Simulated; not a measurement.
# How long does CCSD(T) take for B2H2O2Cl4?

B2H2O2Cl4 (SMILES [OH2+][B-](Cl)(Cl)[O+]=[B-](Cl)Cl) has 10 atoms, and is taken here as neutral and with spin multiplicity 1. A run at the CCSD(T)/def2-SVP level (138 basis functions) took 46 s, on 2 threads of an Arm Neoverse V1. Every run below took under a minute.

Neighbour distances: B–Cl 1.74 to 1.83 Å, B–O 1.32 to 1.63 Å, O–H 0.97 to 0.99 Å. Single points, run with an electronic-structure code. Hardware for each run: 2 threads of an Arm Neoverse V1.

| Method | Basis | Energy (hartree) | Correlation energy (hartree) | Wall time | Notes |
| --- | --- | --- | --- | --- | --- |
| MP2 | def2-TZVPP (320 functions) | −2040.11290 | −1.44197 | 19 s | 24 frozen orbitals |
| CCSD(T) | def2-SVP (138 functions) | −2038.97820 | −1.16482 | 46 s | 24 frozen orbitals |

No ratio is drawn from the two times, since the runs differ in settings.

Another geometry was used too. Neighbour distances: B–Cl 1.71 to 1.82 Å, B–O 1.30 to 1.72 Å, O–H 0.97 to 0.99 Å. Single point, run with an electronic-structure code. Settings: def2-SVP (138 functions); no search from other starts. r²SCAN-D4 took 4.2 s on 2 threads of an Arm Neoverse V1. Result: energy −2041.50092 hartree, HOMO–LUMO gap 6.11 eV.

The CCSD(T)/def2-SVP run was launched with `dft run input.yaml --threads 2 --pin off --max-ram 6090MiB --events-out events.jsonl --progress --plain --runs-dir runs`.

Times are wall-clock times, each measured once on a shared host, where other jobs can slow it. The program was a development build of December 2026, and later builds may differ in speed. Unless noted, its times include a search for a lower state from other starts. The results hold for the settings shown, and need not be converged.
